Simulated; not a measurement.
# Timings for NaAlSi2H3Br: HF and r²SCAN

NaAlSi2H3Br has 8 atoms, and is taken here as neutral and with spin multiplicity 1. A run at the r²SCAN-D4/def2-SVP level (116 basis functions) took 3.6 s, on 2 threads of an Arm Neoverse V1. Every run below took under ten seconds.

Neighbour distances include: Al–Br 2.31 Å, Na–Br 2.84 Å, Si–Si 2.21 Å, Al–Si 2.67 Å. Single points, run with an electronic-structure code. Each run used 2 threads of an Arm Neoverse V1.

| Method | Basis | Energy (hartree) | Wall time | Notes |
| --- | --- | --- | --- | --- |
| r²SCAN-D4 | def2-SVP (116 functions) | −3558.86869 | 3.6 s | no search from other starts |
| HF | STO-3G (57 functions) | −3516.33861 | 0.40 s |  |

No cost ratio is given, since the runs differ in settings.

The r²SCAN-D4/def2-SVP run was launched with `dft run input.yaml --threads 2 --pin off --max-ram 4350MiB --events-out events.jsonl --progress --plain --runs-dir runs`.

Times are wall-clock times, each measured once on a host shared with other jobs, which makes it rough. The times of the program are those of a development build of December 2026. Unless noted, its times include a search for a lower state from other starts. The results hold for the settings shown, and need not be converged.
